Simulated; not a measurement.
Si2N2H7: results and run times by method

Si2N2H7 has 11 atoms, and is taken here with a charge of +1 and with spin multiplicity 1. A run at the r²SCAN-D4/def2-SVP level (99 basis functions) took 1.8 s, on 2 threads of an Intel Xeon Platinum 8259CL (Cascade Lake). Every run below took under ten seconds.

Neighbour distances: Si–N 1.68 to 1.85 Å, Si–H 1.44 to 1.49 Å, N–H 1.01 to 1.02 Å. No bond of normal length joins Si2N2H5, H and H, which come within 0.79 Å. Single points, run with an electronic-structure code. Hardware for each run: 2 threads of an Intel Xeon Platinum 8259CL (Cascade Lake).

Method     Basis                    Energy (hartree)  HOMO–LUMO gap (eV)  Wall time  Notes
r²SCAN-D4  def2-SVP (99 functions)  −692.03362        2.57                1.8 s      no search from other starts
HF         STO-3G (35 functions)    −682.55777        –                   0.24 s

No ratio is drawn from the two times, since the runs differ in settings.

The r²SCAN-D4/def2-SVP run was launched with:
    dft run input.yaml --threads 2 --pin off --max-ram 4350MiB --events-out events.jsonl --progress --plain --runs-dir runs

Times are wall-clock times, each measured once on a host shared with other jobs, which makes it rough. The program was a development build of December 2026, and later builds may differ in speed. Unless noted, its times include a search for a lower state from other starts. The results hold for the settings shown, and need not be converged.
